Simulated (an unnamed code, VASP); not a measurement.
# Ge64: PBEsol and HSE06

The system is a disordered cell of composition Ge64. A run at the HSE06 level (64 atoms, 1×1×1 k mesh) needed 57 s in the unnamed code, on one NVIDIA GB300 GPU and 8 threads of an Arm Neoverse V2.

Cell: 64 atoms, edges of 11.465 Å, angles of 90°, 23.55 Å³ per atom. Single point with forces, populations and analysis of states, computed with the unnamed code. Settings: plane waves to 420 eV with PAW; a 1×1×1 k mesh; no spin polarisation. HSE06 took 57 s on one NVIDIA GB300 GPU and 8 threads of an Arm Neoverse V2. Result: largest force 0.186 eV/Å.

At one k point in this cell, the results of HSE06 may be off.

The cell is the same as above. Single point with forces, stress and fields on a grid, run with VASP 6.6.1. Settings: plane waves to 520 eV with PAW (Ge_d); a 1×1×1 k mesh; no spin polarisation; PBEsol. Result: pressure −1.3 GPa, largest force 0.026 eV/Å.

A busy host probably lengthened the run of PBEsol.

Each time is the wall time of a single run on a host shared with other jobs, which makes it rough. Other jobs may have used the GPU too. The unnamed code was a development build of December 2026, and later builds may differ in speed. Results belong to these settings; their convergence is not shown here.
